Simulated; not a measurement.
# How long does r²SCAN take for Hf5Cl2?

The system is a crystal of composition Hf5Cl2. A run at the r²SCAN level (7 atoms, 12×12×2 k mesh) needed 33 s, on 1 thread of an Intel Xeon 6975P-C (Granite Rapids). Every run below took under a minute.

Cell: 7 atoms, space group P-3m1, edges of 3.253, 3.253 and 17.964 Å, angles of 90°, 90° and 120°, 23.52 Å³ per atom. Single points with forces and stress, computed with an electronic-structure code. Settings: no spin polarisation. Hardware for each run: 1 thread of an Intel Xeon 6975P-C (Granite Rapids).

| Method | Basis | k mesh | Gap (eV) | Pressure (GPa) | Largest force (eV/Å) | Wall time |
| --- | --- | --- | --- | --- | --- | --- |
| PBE | PAW, 420 eV | 6×6×2 | none | 0.0 | 0.030 | 6.4 s |
| r²SCAN | PAW, 500 eV | 12×12×2 | none | −0.9 | 0.131 | 33 s |

No cost ratio is given, since the runs differ in settings.

The r²SCAN run was launched with `dft run input.yaml --threads 1 --pin off --max-ram 2560MiB --backend cpu --events-out ev --progress --plain --runs-dir out`.

Each time is the wall time of a single run on a host shared with other jobs, which makes it rough. The program was a development build of December 2026, and later builds may differ in speed. Results belong to these settings; their convergence is not shown here.
